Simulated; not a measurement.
# CaCl2: results and run times by method

CaCl2 has 3 atoms, and is taken here as neutral and with spin multiplicity 3, which need not be its ground state. A run at the CCSD(T)/def2-TZVPP level (120 basis functions) took 62 s, on 4 threads of an Intel Xeon at 2.5 GHz, building on an earlier run.

Neighbour distances: Ca–Cl 2.65 Å. Single points, computed with an electronic-structure code. Settings: unrestricted; started from an earlier run. Each one ran with 4 threads of an Intel Xeon at 2.5 GHz.

| Method | Basis | Energy (hartree) | Correlation energy (hartree) | Wall time | Notes |
| --- | --- | --- | --- | --- | --- |
| PBE-D4 | def2-TZVP (110 functions) | −1597.43647 | – | 9.0 s | no search from other starts |
| revPBE-D4 | def2-TZVP (110 functions) | −1597.76603 | – | 9.6 s | no search from other starts |
| r²SCAN-D4 | def2-TZVP (110 functions) | −1597.93048 | – | 13 s | no search from other starts |
| HF | def2-TZVP (110 functions) | −1595.80330 | – | 28 s | no search from other starts |
| PBE0-D4 | def2-TZVP (110 functions) | −1597.53758 | – | 62 s |  |
| r²SCAN0-D4 | def2-TZVP (110 functions) | −1597.90900 | – | 17 s | no search from other starts |
| r²SCANh-D4 | def2-TZVP (110 functions) | −1597.92160 | – | 23 s | no search from other starts |
| MP2 | def2-TZVP (110 functions) | −1596.34276 | −0.53945 | 26 s | 15 frozen orbitals; no search from other starts |
| RPA@PBE | def2-TZVP (110 functions) | −1596.72810 | −0.99613 | 13 s | 15 frozen orbitals; no search from other starts |
| CCSD(T) | def2-TZVPP (120 functions) | −1596.42238 | −0.61894 | 62 s | 15 frozen orbitals; no search from other starts |

No ratio to PBE-D4/def2-TZVP is drawn for the higher levels, because of different settings or a start from an earlier run.

The CCSD(T)/def2-TZVPP run was launched with `dft run in.yaml --threads 4 --pin off --events-out ev --progress --plain --max-ram 3916MiB`.

Each time is the wall time of a single run on a shared host, where other jobs can slow it. The times of the program are those of a development build of December 2026. Unless noted, its times include a search for a lower state from other starts. The results hold for the settings shown, and need not be converged.
